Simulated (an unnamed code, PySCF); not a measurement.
How long does CCSD(T) take for CH5ClSn?

CH5ClSn has 8 atoms, and is taken here as neutral and with spin multiplicity 1. A run at the CCSD(T)/def2-TZVPP level (193 basis functions) needed 73 s in the unnamed code, on 4 threads of an Intel Xeon at 2.5 GHz.

Neighbour distances: Sn–Cl 2.34 Å, Sn–C 2.13 Å, Sn–H 1.71 Å, C–H 1.09 Å. Single points, computed with the unnamed code. Settings: core potential. Each one ran with 4 threads of an Intel Xeon at 2.5 GHz.

Method     Basis                       Energy (hartree)  Correlation energy (hartree)  HOMO–LUMO gap (eV)  Wall time  Notes
BLYP-D4    def2-TZVPP (193 functions)  −715.59795        –                             –                   3.4 s
PBE-D4     def2-TZVPP (193 functions)  −715.42435        –                             –                   3.2 s
B97M-V     def2-TZVPP (193 functions)  −715.56492        –                             –                   9.5 s
r²SCAN-D4  def2-TZVPP (193 functions)  −715.70170        –                             –                   5.5 s
B3LYP-D4   def2-TZVPP (193 functions)  −715.78095        –                             –                   4.5 s
PBE0-D4    def2-TZVPP (193 functions)  −715.48331        –                             7.83                5.0 s
ωB97M-V    def2-TZVPP (193 functions)  −715.57119        –                             –                   11 s
PBE-QIDH   def2-TZVPP (193 functions)  −715.19624        –                             –                   9.6 s      10 frozen orbitals
MP2        def2-QZVPP (359 functions)  −714.65931        −0.94665                      –                   25 s       10 frozen orbitals
RPA@PBE    def2-TZVPP (193 functions)  −714.76985        −1.11730                      –                   7.5 s      10 frozen orbitals
CCSD(T)    def2-TZVPP (193 functions)  −714.45718        −0.76163                      –                   73 s       10 frozen orbitals

With matching settings and hardware, PBE-QIDH/def2-TZVPP took about 3.0 times as long as PBE-D4/def2-TZVPP, RPA@PBE/def2-TZVPP about 2.4 times and CCSD(T)/def2-TZVPP about 23 times. No ratio to PBE-D4/def2-TZVPP is drawn for MP2/def2-QZVPP, since the runs differ in settings.

Another geometry was used too. Neighbour distances: Sn–Cl 2.30 Å, Sn–C 2.17 Å, Sn–H 1.70 Å, C–H 1.08 Å. Single point, computed with PySCF 2.14.0. Settings: STO-3G (46 functions), G₀W₀@B3LYP. Result: HOMO–LUMO gap 16.52 eV.

The GW gap is that between quasiparticle levels.

The CCSD(T)/def2-TZVPP run was launched with:
    dft run in.yaml --threads 4 --pin off --events-out ev --progress --plain --max-ram 9574MiB

Times are wall-clock times, each measured once on a host shared with other jobs, which makes it rough. The times of the unnamed code are those of a development build of December 2026. Unless noted, its times include a search for a lower state from other starts. Results belong to these settings; their convergence is not shown here.
